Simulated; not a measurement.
# C2H6SSi at 2 levels of theory: results, times and hardware

C2H6SSi has 10 atoms, and is taken here with a charge of +1 and with spin multiplicity 2. A run at the B3LYP5/aug-cc-pVTZ level (330 basis functions) took 30 s, on 2 threads of an Arm Neoverse V1. Every run below took under a minute.

Neighbour distances include: C–S 1.74 Å, Si–C 1.86 Å, C–C 1.34 Å, S–H 1.34 Å. Single points, run with an electronic-structure code. Each one ran with 2 threads of an Arm Neoverse V1.
- B3LYP5 (aug-cc-pVTZ, 330 functions; restricted open-shell): 30 s; energy −767.07550 hartree
- RPA@HF (6-31G, 56 functions; no frozen orbitals; unrestricted): 1.1 s; energy −765.54132 hartree, correlation energy −0.33888 hartree

No ratio is drawn from the two times, since the runs differ in settings.

The B3LYP5/aug-cc-pVTZ run was launched with `dft run in.yaml --threads 2 --pin off --events-out ev --progress --plain --max-ram 4352MiB`.

Each time is the wall time of a single run on a host shared with other jobs, which makes it rough. The times of the program are those of a development build of December 2026. Unless noted, its times include a search for a lower state from other starts. Results belong to these settings; their convergence is not shown here.
